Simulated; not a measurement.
# C6H9B at 3 levels of theory: results, times and hardware

C6H9B (SMILES C=CC1=CCBC1) has 16 atoms, and is taken here as neutral and with spin multiplicity 1. A run at the CCSD(T)/def2-SVP level (143 basis functions) finished in 20 s, on 4 threads of an Arm Neoverse V2. Every run below took under a minute.

Neighbour distances: C–C 1.35 to 1.52 Å, B–C 1.58 Å, C–H 1.10 to 1.12 Å, B–H 1.22 Å. Single points, run with an electronic-structure code. Each one ran with 4 threads of an Arm Neoverse V2.

| Method | Basis | Energy (hartree) | Correlation energy (hartree) | Wall time | Notes |
| --- | --- | --- | --- | --- | --- |
| MP2 | def2-TZVPP (343 functions) | −258.25149 | −1.07124 | 7.2 s | 7 frozen orbitals |
| CCSD(T) | def2-SVP (143 functions) | −257.89338 | −0.98946 | 20 s | 7 frozen orbitals |

No cost ratio is given, since the runs differ in settings.

Another geometry was used too. Neighbour distances: C–C 1.33 to 1.51 Å, B–C 1.58 Å, C–H 1.08 to 1.09 Å, B–H 1.17 Å. Single point, run with an electronic-structure code. Settings: def2-SVP (143 functions); no search from other starts. r²SCAN-D4 took 1.5 s on 4 threads of an Arm Neoverse V2. Result: energy −258.50628 hartree.

The CCSD(T)/def2-SVP run was launched with `dft run input.yaml --threads 4 --pin off --max-ram 7830MiB --events-out events.jsonl --progress --plain --runs-dir runs`.

Times are wall-clock times, each measured once on a shared host, where other jobs can slow it. The times of the program are those of a development build of December 2026. Unless noted, its times include a search for a lower state from other starts. Results belong to these settings; their convergence is not shown here.
